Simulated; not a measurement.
# How long does CCSD(T) take for C2H7BOS?

C2H7BOS (SMILES CC(S)BO) has 12 atoms, and is taken here as neutral and with spin multiplicity 1. A run at the CCSD(T)/def2-TZVPP level (264 basis functions) needed 3.2 min, on 4 threads of an Arm Neoverse V1. Every run below took under five minutes.

Neighbour distances include: C–S 1.84 Å, B–O 1.35 Å, C–C 1.52 Å, B–C 1.57 Å. Single points, run with an electronic-structure code. Hardware for each run: 4 threads of an Arm Neoverse V1.

| Method | Basis | Energy (hartree) | Correlation energy (hartree) | HOMO–LUMO gap (eV) | Dipole (D) | Wall time | Notes |
| --- | --- | --- | --- | --- | --- | --- | --- |
| PBE-D4 | def2-TZVPP (264 functions) | −578.42483 | – | 4.45 | 1.84 | 2.8 s | also forces |
| r²SCAN-D4 | def2-TZVPP (264 functions) | −578.69503 | – | 5.02 | 1.88 | 5.5 s | also forces |
| B3LYP-D4 | def2-TZVPP (264 functions) | −578.86833 | – | 6.19 | 1.86 | 5.0 s | also forces |
| PBE0-D4 | def2-TZVPP (264 functions) | −578.47834 | – | 6.65 | – | 3.2 s |  |
| ωB97X-V | def2-TZVPP (264 functions) | −578.71193 | – | 11.14 | – | 9.0 s |  |
| B2PLYP | def2-TZVPP (264 functions) | −578.54605 | – | – | – | 7.0 s | 9 frozen orbitals |
| MP2 | def2-QZVPP (508 functions) | −577.97833 | −0.93503 | – | – | 27 s | 9 frozen orbitals |
| CCSD(T) | def2-TZVPP (264 functions) | −577.98108 | −0.95762 | – | – | 3.2 min | 9 frozen orbitals |

On like hardware and at like settings, r²SCAN-D4/def2-TZVPP took about 2.0 times as long as PBE-D4/def2-TZVPP, and B3LYP-D4/def2-TZVPP about 1.8 times. No ratio to PBE-D4/def2-TZVPP is drawn for the other higher levels, since the runs differ in settings.

The CCSD(T)/def2-TZVPP run was launched with `dft run in.yaml --threads 4 --pin off --events-out ev --progress --plain --max-ram 10444MiB`.

Each time is the wall time of a single run on a shared host, where other jobs can slow it. The program was a development build of December 2026, and later builds may differ in speed. Unless noted, its times include a search for a lower state from other starts. The results hold for the settings shown, and need not be converged.
